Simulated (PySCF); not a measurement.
# How long does PBE0 take for C5H7NO2?

C5H7NO2 (SMILES O=CNC1=CCOC1) has 15 atoms, and is taken here as neutral and with spin multiplicity 1. A TDDFT calculation at the PBE0/def2-SVPD level (222 basis functions) took 52 s in PySCF, on 1 thread of an Intel Xeon Platinum 8175M (Skylake). Every run below took under a minute.

Neighbour distances include: C–O 1.20 to 1.42 Å, C–N 1.36 to 1.39 Å, C–C 1.33 to 1.50 Å, N–H 1.01 Å. TDDFT calculations with polarisability, run with PySCF 2.14.0 (with in-house routines). Settings: density fitting. Each one ran with 1 thread of an Intel Xeon Platinum 8175M (Skylake).
- BP86 (ANO-RCC-VDZP, 147 functions; 6 singlets; continuum solvent, acetonitrile): 46 s; lowest singlet excitation 4.34 eV, HOMO–LUMO gap 3.93 eV
- PBE0 (def2-SVPD, 222 functions; 6 singlets and 2 triplets): 52 s; lowest singlet excitation 5.22 eV, HOMO–LUMO gap 5.96 eV

No ratio is drawn from the two times, since the runs differ in settings.

Each time is the wall time of a single run on a host shared with other jobs, which makes it rough. The results hold for the settings shown, and need not be converged.
